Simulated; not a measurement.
# The cost of calculations on C2H9BSn

C2H9BSn (SMILES B[CH2][SnH2][CH3]) has 13 atoms, and is taken here as neutral and with spin multiplicity 1. A geometry optimisation at the PBE0-D4/def2-TZVP level (197 basis functions) finished in 2.1 min, on 4 threads of an Arm Neoverse V1. Every run below took under five minutes.

Neighbour distances at the start include: Sn–C 2.16 to 2.25 Å, B–C 1.52 Å, Sn–H 1.73 Å, C–H 1.11 Å. Geometry optimisation, computed with an electronic-structure code. Settings: def2-TZVP (197 functions); core potential. PBE0-D4 took 2.1 min on 4 threads of an Arm Neoverse V1. Result: energy −320.65322 hartree, dipole 1.96 D.

Neighbour distances at the start include: Sn–C 2.11 to 2.21 Å, B–C 1.54 Å, Sn–H 1.72 to 1.76 Å, C–H 1.06 to 1.17 Å. Geometry optimisation, computed with an electronic-structure code. Settings: def2-SVP (113 functions); core potential. PBE-D4 took 9.5 s on 4 threads of an Arm Neoverse V1. Result: energy −320.48391 hartree, dipole 1.72 D.

The PBE0-D4/def2-TZVP run was launched with `dft run in.yaml --threads 4 --pin off --events-out ev --progress --plain --max-ram 10444MiB`.

Times are wall-clock times, each measured once on a host shared with other jobs, which makes it rough. The times of the program are those of a development build of December 2026. Unless noted, its times include a search for a lower state from other starts. The results hold for the settings shown, and need not be converged.
